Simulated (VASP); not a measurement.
How long does HSE06 take for MgS?

The system is a periodic cell of composition MgS. A run at the HSE06 level (64 atoms, 1×1×1 k mesh) took 19 min in VASP, with 1 MPI rank on an Intel Xeon Platinum 8488C (Sapphire Rapids).

Cell: 64 atoms, space group Fm-3m, edges of 10.364 Å, angles of 90°, 17.39 Å³ per atom. Single points, run with VASP 6.6.1. Settings: plane waves to 520 eV with PAW (Mg, S); no spin polarisation.

Method  k mesh         Gap (eV)  Pressure (GPa)  Wall time  Hardware                                                 Notes
PBEsol  1×1×1 shifted  3.42      −0.2            22 min     1 MPI rank, Intel Xeon 6975P-C (Granite Rapids)          symmetry off; also fields on a grid
r²SCAN  1×1×1          3.44      0.9             19 min     1 MPI rank, Intel Xeon 6975P-C (Granite Rapids)          also fields on a grid
HSE06   1×1×1          3.78      0.6             19 min     1 MPI rank, Intel Xeon Platinum 8488C (Sapphire Rapids)  PRECFOCK = Fast
HSE06   1×1×1          3.78      0.6             7.2 min    1 × NVIDIA H100 + 1 MPI rank, AMD EPYC 7R13 (Zen 3)      PRECFOCK = Fast

No ratio to PBEsol is drawn for r²SCAN, HSE06 (CPU) or HSE06 (GPU), since the runs differ in hardware or settings. The times of r²SCAN, HSE06 (CPU) and HSE06 (GPU) include a first step with PBE, which took 3.8 min, 2.6 min and 60 s.

Each step of the HSE06 (CPU) run was launched with:
    mpirun -np 1 vasp_gam > vasp.out

Times are wall-clock times, each measured once on a shared host, where other jobs can slow it. Other jobs may have used the GPU too. Gaps are read on the k mesh, which can miss the band edges. Results belong to these settings; their convergence is not shown here.
